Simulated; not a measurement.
# Timings for C5H6BrFSi: r²SCAN, CCSD(T) and more

C5H6BrFSi (SMILES C#CC=C(C)[SiH](F)Br) has 14 atoms, and is taken here as neutral and with spin multiplicity 1. A run at the CCSD(T)/def2-SVP level (164 basis functions) finished in 76 s, on 4 threads of an Arm Neoverse V1. Every run below took under five minutes.

Neighbour distances include: Si–Br 2.22 Å, Si–F 1.62 Å, Si–C 1.86 Å, C–C 1.21 to 1.50 Å. Single points, run with an electronic-structure code. Hardware for each run: 4 threads of an Arm Neoverse V1.

| Method | Basis | Energy (hartree) | Correlation energy (hartree) | Wall time | Notes |
| --- | --- | --- | --- | --- | --- |
| MP2 | def2-TZVPP (360 functions) | −3155.22500 | −1.43098 | 16 s | 20 frozen orbitals |
| CCSD(T) | def2-SVP (164 functions) | −3154.27886 | −1.25011 | 76 s | 20 frozen orbitals |

No cost ratio is given, since the runs differ in settings.

Another geometry was used too. Neighbour distances include: Si–Br 2.21 Å, Si–F 1.61 Å, Si–C 1.87 Å, C–C 1.20 to 1.50 Å. Single point, computed with an electronic-structure code. Settings: def2-SVP (164 functions); no search from other starts. r²SCAN-D4 took 2.7 s on 4 threads of an Arm Neoverse V1. Result: energy −3156.84494 hartree.

The CCSD(T)/def2-SVP run was launched with `dft run input.yaml --threads 4 --pin off --max-ram 7830MiB --events-out events.jsonl --progress --plain --runs-dir runs`.

Each time is the wall time of a single run on a shared host, where other jobs can slow it. The program was a development build of December 2026, and later builds may differ in speed. Unless noted, its times include a search for a lower state from other starts. The results hold for the settings shown, and need not be converged.
